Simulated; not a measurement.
# What HF and r²SCAN cost for CH3GeLiSn

CH3GeLiSn has 7 atoms, and is taken here as neutral and with spin multiplicity 1. A run at the r²SCAN-D4/def2-SVP level (96 basis functions) took 2.7 s, on 2 threads of an Arm Neoverse V1.

Neighbour distances include: Sn–Ge 2.99 Å, Sn–C 2.10 Å, Li–Sn 2.91 Å, Ge–C 1.85 Å. Single points, run with an electronic-structure code. Each run used 2 threads of an Arm Neoverse V1.
- r²SCAN-D4 (def2-SVP, 96 functions; no search from other starts; core potential): 2.7 s; energy −2338.38128 hartree
- HF (STO-3G, 58 functions): 0.60 s; energy −8061.43138 hartree

No ratio is drawn from the two times, since the runs differ in settings.

The r²SCAN-D4/def2-SVP run was launched with `dft run input.yaml --threads 2 --pin off --max-ram 4350MiB --events-out events.jsonl --progress --plain --runs-dir runs`.

Times are wall-clock times, each measured once on a shared host, where other jobs can slow it. The program was a development build of December 2026, and later builds may differ in speed. Unless noted, its times include a search for a lower state from other starts. Results belong to these settings; their convergence is not shown here.
